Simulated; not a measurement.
What PBE and CCSD(T) cost for CHClFNOSi

CHClFNOSi has 7 atoms, and is taken here with a charge of −1 and with spin multiplicity 2. A run at the CCSD(T)/def2-SVP level (97 basis functions) needed 53 s, on 1 thread of an Arm Neoverse V1. Every run below took under a minute.

Neighbour distances include: Si–Cl 2.33 Å, Si–F 1.66 Å, Si–N 1.88 Å, C–O 1.19 Å. Single points, computed with an electronic-structure code. Settings: def2-SVP (97 functions); unrestricted. Each run used 1 thread of an Arm Neoverse V1.

Method   Energy (hartree)  Correlation energy (hartree)  Wall time  Notes
PBE      −1017.32199       –                             4.2 s
r²SCAN   −1017.75716       –                             9.9 s
HF       −1015.32838       –                             2.2 s
B3LYP    −1017.96123       –                             5.7 s
ωB97M-V  −1017.81607       –                             25 s
MP2      −1016.19197       −0.86358                      2.7 s      14 frozen orbitals
CCSD(T)  −1016.24138       −0.91300                      53 s       14 frozen orbitals

No ratio to PBE is drawn for the higher levels, because of different settings or searches for a lower state. MP2 gives 95 % of the correlation energy of CCSD(T).

The CCSD(T) run was launched with:
    dft run molecule.yaml --threads 1 --pin off --max-ram 3480MiB --events-out events.jsonl --progress --plain --runs-dir runs

Each time is the wall time of a single run on a host shared with other jobs, which makes it rough. The program was a development build of December 2026, and later builds may differ in speed. Unless noted, its times include a search for a lower state from other starts. Results belong to these settings; their convergence is not shown here.
